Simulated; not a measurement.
SnSi2NH6Cl at 11 levels of theory: results, times and hardware

SnSi2NH6Cl (SMILES [SiH3][N]([SiH3])[Sn][Cl]) has 11 atoms, and is taken here as neutral and with spin multiplicity 1. A run at the CCSD(T)/def2-TZVPP level (291 basis functions) needed 6.4 min, on 4 threads of an Arm Neoverse V2. Every run below took under ten minutes.

Neighbour distances: Sn–Cl 2.38 Å, Sn–N 2.05 Å, Si–N 1.73 to 1.75 Å, Si–H 1.48 to 1.49 Å. Single points, computed with an electronic-structure code. Settings: core potential. Each one ran with 4 threads of an Arm Neoverse V2.

Method     Basis                       Energy (hartree)  Correlation energy (hartree)  HOMO–LUMO gap (eV)  Dipole (D)  Wall time  Notes
BLYP-D4    def2-TZVPP (291 functions)  −1311.96569       –                             3.24                –           3.2 s
revPBE-D4  def2-TZVPP (291 functions)  −1311.87050       –                             3.33                –           3.0 s
B97M-V     def2-TZVPP (291 functions)  −1311.74544       –                             3.60                –           13 s
r²SCAN-D4  def2-TZVPP (291 functions)  −1311.98957       –                             3.63                2.37        7.5 s      also forces
HSE06-D4   def2-TZVPP (291 functions)  −1311.54475       –                             4.35                –           6.0 s
LC-ωPBE    def2-TZVPP (291 functions)  −1311.70026       –                             9.50                –           3.9 s
PBE0-D4    def2-TZVPP (291 functions)  −1311.57091       –                             5.10                –           5.5 s
PBE-QIDH   def2-TZVPP (291 functions)  −1311.10481       –                             –                   –           9.0 s      20 frozen orbitals
MP2        def2-QZVPP (529 functions)  −1310.10655       −1.22858                      –                   –           28 s       20 frozen orbitals
RPA@PBE    def2-TZVPP (291 functions)  −1310.32913       −1.56979                      –                   –           7.5 s      20 frozen orbitals
CCSD(T)    def2-TZVPP (291 functions)  −1309.88822       −1.04669                      –                   –           6.4 min    20 frozen orbitals

With matching settings and hardware, PBE-QIDH/def2-TZVPP took about 2.8 times as long as BLYP-D4/def2-TZVPP, RPA@PBE/def2-TZVPP about 2.3 times and CCSD(T)/def2-TZVPP about 120 times. No ratio to BLYP-D4/def2-TZVPP is drawn for r²SCAN-D4/def2-TZVPP or MP2/def2-QZVPP, since the runs differ in settings.

The CCSD(T)/def2-TZVPP run was launched with:
    dft run in.yaml --threads 4 --pin off --events-out ev --progress --plain --max-ram 11315MiB

Times are wall-clock times, each measured once on a host shared with other jobs, which makes it rough. The times of the program are those of a development build of December 2026. Unless noted, its times include a search for a lower state from other starts. Results belong to these settings; their convergence is not shown here.
